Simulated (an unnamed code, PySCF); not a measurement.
The cost of calculations on C4H7NSSi

C4H7NSSi (SMILES Cc1cnc([SiH3])s1) has 14 atoms, and is taken here as neutral and with spin multiplicity 1. A run at the CCSD(T)/def2-SVP level (141 basis functions) needed 81 s in the unnamed code, on 2 threads of an AMD EPYC (Zen 3).

Neighbour distances include: C–S 1.74 to 1.77 Å, Si–C 1.89 Å, C–N 1.31 to 1.37 Å, C–C 1.38 to 1.50 Å. Single points, computed with the unnamed code. Each one ran with 2 threads of an AMD EPYC (Zen 3).

Method   Basis                       Energy (hartree)  Correlation energy (hartree)  Wall time  Notes
MP2      def2-TZVPP (337 functions)  −897.69116        −1.14922                      43 s       15 frozen orbitals
CCSD(T)  def2-SVP (141 functions)    −897.09380        −1.02810                      81 s       15 frozen orbitals

No cost ratio is given, since the runs differ in settings.

Another geometry was used too. Neighbour distances include: C–S 1.73 to 1.76 Å, Si–C 1.88 Å, C–N 1.29 to 1.35 Å, C–C 1.36 to 1.48 Å. NMR calculation, run with PySCF 2.14.0 (with in-house routines). Settings: pcSseg-1 (168 functions); density fitting; continuum solvent, dichloromethane; PBE0. Result: mean C shielding 65.8 ppm, mean H shielding 27.39 ppm, HOMO–LUMO gap 5.99 eV.

Neighbour distances include: C–S 1.73 to 1.76 Å, Si–C 1.88 Å, C–N 1.29 to 1.35 Å, C–C 1.36 to 1.48 Å. Single point, run with the unnamed code. Settings: def2-SVP (141 functions); no search from other starts. r²SCAN-D4 took 7.5 s on 2 threads of an AMD EPYC (Zen 3). Result: energy −898.52011 hartree, HOMO–LUMO gap 4.49 eV.

The CCSD(T)/def2-SVP run was launched with:
    dft run input.yaml --threads 2 --pin off --max-ram 5220MiB --events-out events.jsonl --progress --plain --runs-dir runs

Times are wall-clock times, each measured once on a shared host, where other jobs can slow it. The times of the unnamed code are those of a development build of December 2026. Unless noted, its times include a search for a lower state from other starts. Results belong to these settings; their convergence is not shown here.
